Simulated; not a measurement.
# C9H14BF4N: results and run times by method

C9H14BF4N (SMILES CCCC[n+]1ccccc1.F[B-](F)(F)F) has 29 atoms, and is taken here as neutral and with spin multiplicity 1. A run at the MP2/def2-SVP level (280 basis functions) finished in 24 s, on 4 threads of an Arm Neoverse N1, building on an earlier run. Every run below took under five minutes.

Neighbour distances: B–F 1.37 to 1.43 Å, C–N 1.35 to 1.48 Å, C–C 1.38 to 1.53 Å, C–H 1.09 to 1.11 Å. No bond of normal length joins C9H14N and BF4, which come within 2.24 Å. Single points, run with an electronic-structure code. Each run used 4 threads of an Arm Neoverse N1.

| Method | Basis | Energy (hartree) | Correlation energy (hartree) | HOMO–LUMO gap (eV) | Dipole (D) | Wall time | Notes |
| --- | --- | --- | --- | --- | --- | --- | --- |
| PBE-D4 | def2-SVP (280 functions) | −829.03223 | – | 2.69 | – | 10 s | no search from other starts; started from an earlier run |
| r²SCAN-D4 | def2-TZVP (549 functions) | −830.50909 | – | 3.74 | 11.11 | 50 s | no search from other starts; started from an earlier run; also forces |
| HF | 6-31G (163 functions) | −825.81885 | – | 11.98 | – | 4.9 s | no search from other starts |
| B3LYP-D4 | 6-31G (163 functions) | −830.44037 | – | 5.28 | – | 9.5 s | no search from other starts |
| PBE0-D4 | def2-SVP (280 functions) | −829.09415 | – | 5.72 | – | 21 s | no search from other starts; started from an earlier run |
| B2PLYP | def2-mTZVP (327 functions) | −830.10920 | – | – | – | 2.6 min | 15 frozen orbitals; also forces |
| MP2 | def2-SVP (280 functions) | −827.66864 | −2.22215 | – | – | 24 s | 15 frozen orbitals; no search from other starts; started from an earlier run |

On like hardware and at like settings, B3LYP-D4/6-31G took about 2.0 times as long as HF/6-31G. No ratio to HF/6-31G is drawn for PBE0-D4/def2-SVP, B2PLYP/def2-mTZVP or MP2/def2-SVP, since the runs differ in settings.

The MP2/def2-SVP run was launched with `dft run in.yaml --threads 4 --pin off --events-out ev --progress --plain --max-ram 6963MiB`.

Each time is the wall time of a single run on a shared host, where other jobs can slow it. The times of the program are those of a development build of December 2026. Unless noted, its times include a search for a lower state from other starts. Results belong to these settings; their convergence is not shown here.
